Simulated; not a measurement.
# C2H8AlBS: results and run times by method

C2H8AlBS (SMILES B[CH2][Al]([CH3])[SH]) has 13 atoms, and is taken here as neutral and with spin multiplicity 1. A run at the CCSD(T)/def2-SVP level (118 basis functions) needed 4.5 s, on 2 threads of an Intel Xeon 6975P-C (Granite Rapids). Every run below took under ten seconds.

Neighbour distances include: Al–S 2.20 Å, Al–C 1.95 to 2.01 Å, B–C 1.52 Å, S–H 1.36 Å. Single points, run with an electronic-structure code. Hardware for each run: 2 threads of an Intel Xeon 6975P-C (Granite Rapids).

| Method | Basis | Energy (hartree) | Correlation energy (hartree) | HOMO–LUMO gap (eV) | Dipole (D) | Wall time | Notes |
| --- | --- | --- | --- | --- | --- | --- | --- |
| PBE0 | def2-SVPD (175 functions) | −745.88859 | – | 6.08 | 1.92 | 3.6 s | also forces |
| MP2 | def2-TZVPP (289 functions) | −745.35206 | −0.71579 | – | – | 5.1 s | 13 frozen orbitals |
| CCSD(T) | def2-SVP (118 functions) | −744.95700 | −0.65747 | – | – | 4.5 s | 13 frozen orbitals |

No ratio to PBE0/def2-SVPD is drawn for MP2/def2-TZVPP or CCSD(T)/def2-SVP, since the runs differ in settings.

Another geometry was used too. Neighbour distances include: Al–S 2.21 Å, Al–C 1.98 to 2.02 Å, B–C 1.53 Å, S–H 1.33 Å. Single point, computed with an electronic-structure code. Settings: def2-SVP (118 functions); no search from other starts. r²SCAN-D4 took 1.2 s on 2 threads of an Intel Xeon 6975P-C (Granite Rapids). Result: energy −746.14057 hartree, HOMO–LUMO gap 4.97 eV.

The CCSD(T)/def2-SVP run was launched with `dft run input.yaml --threads 2 --pin off --max-ram 5220MiB --events-out events.jsonl --progress --plain --runs-dir runs`.

Each time is the wall time of a single run on a host shared with other jobs, which makes it rough. The times of the program are those of a development build of December 2026. Unless noted, its times include a search for a lower state from other starts. The results hold for the settings shown, and need not be converged.
